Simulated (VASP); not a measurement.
How long does r²SCAN take for C16SeO31?

The system is a supercell of composition C16SeO31. A run at the r²SCAN level (48 atoms, 3×3×3 k mesh) took 6.8 min in VASP, on one NVIDIA H100 GPU and 4 MPI ranks on an AMD EPYC 7R13 (Zen 3).

Cell: 48 atoms, edges of 9.521 Å, angles of 109.5°, 13.84 Å³ per atom. Single points with forces and stress, run with VASP 6.6.1. Settings: a 3×3×3 k mesh; no spin polarisation.

Method  Basis                   Gap (eV)  Pressure (GPa)  Largest force (eV/Å)  Wall time  Hardware                                                 Notes
PBE     PAW (C, O, Se), 520 eV  4.61      4.5             0.711                 22 min     1 MPI rank, Intel Xeon Platinum 8481C (Sapphire Rapids)
r²SCAN  PAW (C, O, Se), 580 eV  5.01      0.4             0.337                 6.8 min    1 × NVIDIA H100 + 4 MPI ranks, AMD EPYC 7R13 (Zen 3)     also field gradients

No cost ratio is given, since the runs differ in hardware and settings. The time of r²SCAN includes a first step with PBE, which took 2.7 min. A busy host probably lengthened the run of r²SCAN.

Each step of the r²SCAN run was launched with:
    mpirun -np 4 vasp_std > vasp.out

Each time is the wall time of a single run on a shared host, where other jobs can slow it. Other jobs may have used the GPU too. Gaps lie between the cell's highest filled and lowest empty level on the k mesh. The results hold for the settings shown, and need not be converged.
